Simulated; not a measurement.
# The cost of calculations on C4H3F7

C4H3F7 has 14 atoms, and is taken here with a charge of +1 and with spin multiplicity 2. A run at the CCSD(T)/def2-TZVPP level (383 basis functions) finished in 10 min, on one NVIDIA H100 GPU and 5 threads of an AMD EPYC 7R13 (Zen 3).

Neighbour distances: C–F 1.32 to 1.37 Å, C–C 1.51 to 1.53 Å, C–H 1.09 to 1.10 Å. Single points, computed with an electronic-structure code. Settings: unrestricted. Each run used one NVIDIA H100 GPU and 5 threads of an AMD EPYC 7R13 (Zen 3).

| Method | Basis | Energy (hartree) | Correlation energy (hartree) | Wall time | Notes |
| --- | --- | --- | --- | --- | --- |
| PBE-D4 | def2-TZVPP (383 functions) | −852.25683 | – | 14 s |  |
| r²SCAN-D4 | def2-TZVPP (383 functions) | −852.71768 | – | 20 s |  |
| B3LYP-D4 | def2-TZVPP (383 functions) | −853.07183 | – | 16 s |  |
| PBE0-D4 | def2-TZVPP (383 functions) | −852.22976 | – | 9.5 s |  |
| ωB97M-V | def2-TZVPP (383 functions) | −852.83632 | – | 22 s |  |
| B2PLYP | def2-TZVPP (383 functions) | −852.55098 | – | 17 s | 11 frozen orbitals |
| MP2 | def2-QZVPP (717 functions) | −851.80475 | −2.58876 | 37 s | 11 frozen orbitals |
| CCSD(T) | def2-TZVPP (383 functions) | −851.66569 | −2.48612 | 10 min | 11 frozen orbitals |

No ratio to PBE-D4/def2-TZVPP is drawn for the higher levels, because of different settings or searches for a lower state. A busy host probably lengthened the run of B3LYP-D4/def2-TZVPP.

The CCSD(T)/def2-TZVPP run was launched with `dft run in.yaml --threads 5 --pin off --events-out ev --progress --plain --max-ram 66560MiB --backend cuda --devices 0, --max-vram 37GiB`.

Times are wall-clock times, each measured once on a shared host, where other jobs can slow it. Other jobs may have used the GPU too. The program was a development build of December 2026, and later builds may differ in speed. Unless noted, its times include a search for a lower state from other starts. Results belong to these settings; their convergence is not shown here.
